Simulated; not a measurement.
How long does PBE0 take for GeH2OClF2?

GeH2OClF2 has 7 atoms, and is taken here as neutral and with spin multiplicity 2. A geometry optimisation at the PBE0-D4/def2-SVP level (102 basis functions) took 24 s, on 4 threads of an AMD EPYC 7B13 (Zen 3). Every run below took under a minute.

Neighbour distances at the start: Ge–Cl 2.12 Å, Ge–F 1.70 to 1.71 Å, Ge–O 1.74 Å, O–H 0.97 Å. No bond of normal length joins GeHOClF2 and H, which come within 2.13 Å. Geometry optimisation, run with an electronic-structure code. Settings: def2-SVP (102 functions); unrestricted. PBE0-D4 took 24 s on 4 threads of an AMD EPYC 7B13 (Zen 3). Result: energy −2812.05759 hartree, dipole 2.63 D.

Neighbour distances at the start: Ge–Cl 2.19 Å, Ge–F 1.73 Å, Ge–O 1.76 Å, O–H 0.98 Å. No bond of normal length joins GeHOClF2 and H, which come within 2.57 Å. Geometry optimisation, computed with an electronic-structure code. Settings: def2-SVP (102 functions); unrestricted. PBE took 12 s on 4 threads of an AMD EPYC 9R45 (Zen 5). Result: energy −2811.96349 hartree, dipole 2.40 D.

The PBE0-D4 run was launched with:
    dft run input.yaml --threads 4 --pin off --max-ram 5120MiB --backend cpu --events-out ev --progress --plain --runs-dir out

Times are wall-clock times, each measured once on a shared host, where other jobs can slow it. The times of the program are those of a development build of December 2026. Unless noted, its times include a search for a lower state from other starts. Results belong to these settings; their convergence is not shown here.
